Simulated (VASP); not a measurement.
RaIn2 at 3 levels of theory: results, times and hardware

The system is a crystal of composition RaIn2. A run at the HSE06 level (3 atoms, 6×6×4 k mesh) needed 41 min in VASP, with 4 MPI ranks on an Intel Xeon Platinum 8488C (Sapphire Rapids).

Cell: 3 atoms, space group P6/mmm, edges of 4.993, 4.993 and 5.440 Å, angles of 90°, 90° and 120°, 39.14 Å³ per atom. Single points with forces and stress, run with VASP 6.6.1. Settings: no spin polarisation.

Method  Basis                      k mesh  Gap (eV)  Pressure (GPa)  Wall time  Hardware                                                  Notes
PBE     PAW (In_d, Ra_sv), 500 eV  8×8×6   none      0.0             71 s       1 MPI rank, Intel Xeon
r²SCAN  PAW (In_d, Ra_sv), 550 eV  8×8×6   none      −0.7            5.6 min    1 MPI rank, Intel Xeon
HSE06   PAW (In_d, Ra_sv), 400 eV  6×6×4   none      −0.9            41 min     4 MPI ranks, Intel Xeon Platinum 8488C (Sapphire Rapids)  also fields on a grid

No ratio to PBE is drawn for r²SCAN or HSE06, since the runs differ in hardware or settings. The times of r²SCAN and HSE06 include a first step with PBE, which took 86 s and 13 s.

Each step of the HSE06 run was launched with:
    mpirun -np 4 vasp_std > vasp.out

Times are wall-clock times, each measured once on a host shared with other jobs, which makes it rough. The results hold for the settings shown, and need not be converged.
